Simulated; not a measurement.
# C5H7FOSe: results and run times by method

C5H7FOSe (SMILES FC1COC=CC[Se]1) has 15 atoms, and is taken here as neutral and with spin multiplicity 1. A run at the r²SCAN-D4/def2-SVP level (165 basis functions) finished in 3.0 s, on 4 threads of an Arm Neoverse V1.

Neighbour distances include: C–Se 1.99 Å, C–F 1.36 Å, C–O 1.36 to 1.41 Å, C–C 1.33 to 1.53 Å. Single points, run with an electronic-structure code. Each run used 4 threads of an Arm Neoverse V1.
- r²SCAN-D4 (def2-SVP, 165 functions; no search from other starts): 3.0 s; energy −2770.54304 hartree
- HF (STO-3G, 60 functions): 0.45 s; energy −2736.50490 hartree

No ratio is drawn from the two times, since the runs differ in settings.

The r²SCAN-D4/def2-SVP run was launched with `dft run input.yaml --threads 4 --pin off --max-ram 7830MiB --events-out events.jsonl --progress --plain --runs-dir runs`.

Each time is the wall time of a single run on a host shared with other jobs, which makes it rough. The program was a development build of December 2026, and later builds may differ in speed. Unless noted, its times include a search for a lower state from other starts. The results hold for the settings shown, and need not be converged.
